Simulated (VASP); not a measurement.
# What LDA and r²SCAN cost for CoBiO3

The system is a crystal of composition CoBiO3. A relaxation of cell and atoms at the r²SCAN level (5 atoms, 7×7×7 k mesh) finished in 54 min in VASP, with 1 MPI rank on an Intel Xeon 6975P-C (Granite Rapids).

Starting cell: 5 atoms, space group P4mm, edges of 3.724, 3.724 and 4.021 Å, angles of 90°, 11.15 Å³ per atom. Relaxations of cell and atoms, run with VASP 6.6.1. Further output: populations. Settings: plane waves to 600 eV with PAW (Bi_d, Co, O); a 7×7×7 k mesh; spin-polarised.

| Method | Relaxed volume (Å³/atom) | Gap (eV) | Wall time | Hardware |
| --- | --- | --- | --- | --- |
| LDA | 10.75 | none | 7.5 min | 1 MPI rank, AMD EPYC (Zen 5) |
| PBEsol-D3(BJ) | 10.84 | none | 6.3 min | 1 MPI rank, AMD EPYC (Zen 5) |
| r²SCAN | 11.21 | 0.34 | 54 min | 1 MPI rank, Intel Xeon 6975P-C (Granite Rapids) |

No ratio to LDA is drawn for r²SCAN, since the runs differ in hardware and settings. A busy host probably lengthened the run of r²SCAN.

The r²SCAN run was launched with `mpirun -np 1 vasp_std > vasp.out`.

Each time is the wall time of a single run on a host shared with other jobs, which makes it rough. Gaps are read on the k mesh, which can miss the band edges. Some runs may not have reached the lowest state. Results belong to these settings; their convergence is not shown here.
